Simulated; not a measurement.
The cost of calculations on SiN2S

SiN2S (SMILES [N-]=[N+]=[Si]=S) has 4 atoms, and is taken here as neutral and with spin multiplicity 3, which need not be its ground state. A run at the CCSD(T)/def2-TZVPP level (146 basis functions) took 70 s, on 1 thread of an Intel Xeon 6975P-C (Granite Rapids).

Neighbour distances: Si–S 2.00 Å, Si–N 1.77 Å, N–N 1.14 Å. Single points, run with an electronic-structure code. Settings: unrestricted. Each run used 1 thread of an Intel Xeon 6975P-C (Granite Rapids).

Method   Basis                       Energy (hartree)  Correlation energy (hartree)  Dipole (D)  Wall time  Notes
PBE0     def2-TZVPD (163 functions)  −796.81697        –                             1.69        8.7 s      also forces
CCSD(T)  def2-TZVPP (146 functions)  −796.06586        −0.68150                      –           70 s       12 frozen orbitals

No cost ratio is given, since the runs differ in settings. ⟨S²⟩ of the unrestricted determinant reaches 2.19, against 2.00 for a pure spin state.

Another geometry was used too. Neighbour distances: Si–S 1.99 Å, Si–N 1.66 Å, N–N 1.18 Å. Single point, run with an electronic-structure code. Settings: def2-SVP (64 functions); unrestricted; no search from other starts. r²SCAN-D4 took 1.5 s on 1 thread of an Intel Xeon 6975P-C (Granite Rapids). Result: energy −796.71095 hartree.

The CCSD(T)/def2-TZVPP run was launched with:
    dft run input.yaml --threads 1 --pin off --max-ram 2610MiB --events-out events.jsonl --progress --plain --runs-dir runs

Each time is the wall time of a single run on a host shared with other jobs, which makes it rough. The times of the program are those of a development build of December 2026. Unless noted, its times include a search for a lower state from other starts. Results belong to these settings; their convergence is not shown here.
